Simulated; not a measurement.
# MnAu6 at 8 levels of theory: results, times and hardware

MnAu6 has 7 atoms, and is taken here with a charge of +1 and with spin multiplicity 1. A run at the RPA@PBE/def2-TZVP level (285 basis functions) needed 3.9 min, on 4 threads of an Intel Xeon Platinum 8175M (Skylake), building on an earlier run.

Neighbour distances: Au–Au 2.73 to 2.74 Å, Mn–Au 2.64 Å. Single points, run with an electronic-structure code. Settings: def2-TZVP (285 functions); no search from other starts; core potential; started from an earlier run. Each one ran with 4 threads of an Intel Xeon Platinum 8175M (Skylake).

| Method | Energy (hartree) | Correlation energy (hartree) | HOMO–LUMO gap (eV) | Wall time | Notes |
| --- | --- | --- | --- | --- | --- |
| BLYP-D4 | −1965.32088 | – | 0.15 | 38 s |  |
| PBE-D4 | −1965.35762 | – | – | 57 s | also forces |
| r²SCAN-D4 | −1965.63690 | – | 0.72 | 71 s |  |
| CAM-B3LYP-D4 | −1965.03968 | – | 5.19 | 45 s |  |
| HSE06-D4 | −1965.02853 | – | 2.36 | 3.5 min |  |
| PBE0-D4 | −1965.03679 | – | 3.10 | 3.0 min |  |
| MP2 | −1961.40292 | −3.12388 | – | 3.4 min | 5 frozen orbitals |
| RPA@PBE | −1962.10939 | −4.18714 | – | 3.9 min | 5 frozen orbitals |

No ratio to PBE-D4 is drawn for the higher levels, since the runs differ in settings.

The RPA@PBE run was launched with `dft run in.yaml --threads 4 --pin off --events-out ev --progress --plain --max-ram 4787MiB`.

Times are wall-clock times, each measured once on a shared host, where other jobs can slow it. The times of the program are those of a development build of December 2026. The results hold for the settings shown, and need not be converged.
